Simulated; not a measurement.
# Timings for SnH2S2: r²SCAN, CCSD(T) and more

SnH2S2 (SMILES S[S][SnH]) has 5 atoms, and is taken here as neutral and with spin multiplicity 1. A run at the CCSD(T)/def2-TZVP level (136 basis functions) needed 13 s, on 2 threads of an Intel Xeon Platinum 8488C (Sapphire Rapids). Every run below took under a minute.

Neighbour distances: Sn–S 2.42 Å, S–S 2.09 Å, Sn–H 1.81 Å, S–H 1.33 Å. Single points, computed with an electronic-structure code. Each run used 2 threads of an Intel Xeon Platinum 8488C (Sapphire Rapids).

| Method | Basis | Energy (hartree) | HOMO–LUMO gap (eV) | Wall time | Notes |
| --- | --- | --- | --- | --- | --- |
| r²SCAN-D4 | def2-SVP (72 functions) | −1011.67066 | 2.36 | 0.78 s | no search from other starts; core potential |
| HF | STO-3G (47 functions) | −6750.78727 | – | 0.30 s |  |

No cost ratio is given, since the runs differ in settings.

Another geometry was used too. Neighbour distances: Sn–S 2.44 Å, S–S 2.10 Å, Sn–H 1.79 Å, S–H 1.35 Å. Single point, run with an electronic-structure code. Settings: def2-TZVP (136 functions); core potential. CCSD(T) (14 frozen orbitals) took 13 s on 2 threads of an Intel Xeon Platinum 8488C (Sapphire Rapids). Result: energy −1010.32434 hartree, correlation energy −0.70612 hartree.

The CCSD(T)/def2-TZVP run was launched with `dft run input.yaml --threads 2 --pin off --max-ram 5220MiB --events-out events.jsonl --progress --plain --runs-dir runs`.

Times are wall-clock times, each measured once on a shared host, where other jobs can slow it. The program was a development build of December 2026, and later builds may differ in speed. Unless noted, its times include a search for a lower state from other starts. Results belong to these settings; their convergence is not shown here.
